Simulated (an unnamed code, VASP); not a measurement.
# The cost of calculations on AgInTe2

The system is a crystal of composition AgInTe2. A run at the HSE06 level (4 atoms, 6×6×2 k mesh) needed 38 min in VASP, with 4 MPI ranks on an AMD EPYC 7R13 (Zen 3).

Cell: 4 atoms, space group P3m1, edges of 4.606, 4.606 and 7.493 Å, angles of 90°, 90° and 120°, 34.41 Å³ per atom. Single points with forces and stress, computed with the unnamed code. Settings: a 6×6×4 k mesh; no spin polarisation. Each run used 2 threads of an AMD EPYC 7B13 (Zen 3).
- PBE (plane waves to 420 eV with PAW; also bands on a path): no gap, pressure 1.1 GPa, largest force 0.202 eV/Å
- r²SCAN (plane waves to 500 eV with PAW): no gap, pressure 0.0 GPa, largest force 0.003 eV/Å

The cell is the same as above. Single point with forces and stress, computed with VASP 6.6.1. Settings: plane waves to 400 eV with PAW (Ag, In_d, Te); a 6×6×2 k mesh; no spin polarisation. HSE06 took 38 min with 4 MPI ranks on an AMD EPYC 7R13 (Zen 3). Result: no gap, pressure −0.2 GPa, largest force 0.129 eV/Å.

The time of HSE06 includes a first step with PBE, which took 19 s.

Each step of the HSE06 run was launched with `mpirun -np 4 vasp_std > vasp.out`.

Times are wall-clock times, each measured once on a host shared with other jobs, which makes it rough. The unnamed code was a development build of December 2026. Results belong to these settings; their convergence is not shown here.
